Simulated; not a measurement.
# The cost of calculations on CH4OSiTe

CH4OSiTe (SMILES C[Si](=O)[TeH]) has 8 atoms, and is taken here as neutral and with spin multiplicity 1. A run at the r²SCAN-D4/def2-SVP level (92 basis functions) needed 1.4 s, on 1 thread of an Intel Xeon 6975P-C (Granite Rapids). Every run below took under ten seconds.

Neighbour distances include: Si–Te 2.50 Å, Si–O 1.51 Å, Si–C 1.90 Å, Te–H 1.65 Å. Single points, computed with an electronic-structure code. Hardware for each run: 1 thread of an Intel Xeon 6975P-C (Granite Rapids).
- r²SCAN-D4 (def2-SVP, 92 functions; no search from other starts; core potential): 1.4 s; energy −673.10321 hartree
- HF (STO-3G, 50 functions): 0.42 s; energy −6946.28098 hartree

No cost ratio is given, since the runs differ in settings.

The r²SCAN-D4/def2-SVP run was launched with `dft run input.yaml --threads 1 --pin off --max-ram 2610MiB --events-out events.jsonl --progress --plain --runs-dir runs`.

Times are wall-clock times, each measured once on a host shared with other jobs, which makes it rough. The program was a development build of December 2026, and later builds may differ in speed. Unless noted, its times include a search for a lower state from other starts. The results hold for the settings shown, and need not be converged.
